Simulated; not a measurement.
TeSe2 at 2 levels of theory: results, times and hardware

The system is a crystal of composition TeSe2. A relaxation of cell and atoms at the r²SCAN+rVV10 level (3 atoms, 8×8×8 k mesh) needed 73 s, on 2 threads of an AMD EPYC 7R13 (Zen 3). Every run below took under five minutes.

Starting cell: 3 atoms, space group R-3m, edges of 6.477 Å, angles of 35.3°, 27.07 Å³ per atom. Relaxation of cell and atoms, run with an electronic-structure code. Further output: fields on a grid. Settings: plane waves to 500 eV with PAW; an 8×8×8 k mesh; no spin polarisation. r²SCAN+rVV10 took 73 s on 2 threads of an AMD EPYC 7R13 (Zen 3). Result: relaxed volume 28.00 Å³/atom, gap 0.22 eV.

Starting cell: 12 atoms, space group P1, edges of 6.473, 12.979 and 12.775 Å, angles of 35.8°, 35.5° and 36°, 27.31 Å³ per atom. Relaxation of cell and atoms, run with an electronic-structure code. Settings: plane waves to 420 eV with PAW; a 6×4×4 k mesh; no spin polarisation. PBEsol took 75 s on one NVIDIA H100 GPU and 2 threads of an AMD EPYC 7R13 (Zen 3). Result: relaxed volume 27.27 Å³/atom, gap 0.05 eV.

The r²SCAN+rVV10 run was launched with:
    dft run input.yaml --threads 2 --pin off --max-ram 29491MiB --backend cpu --events-out ev --progress --plain --runs-dir out

Each time is the wall time of a single run on a shared host, where other jobs can slow it. Other jobs may have used the GPU too. The program was a development build of December 2026, and later builds may differ in speed. Gaps are read on the k mesh, which can miss the band edges. Results belong to these settings; their convergence is not shown here.
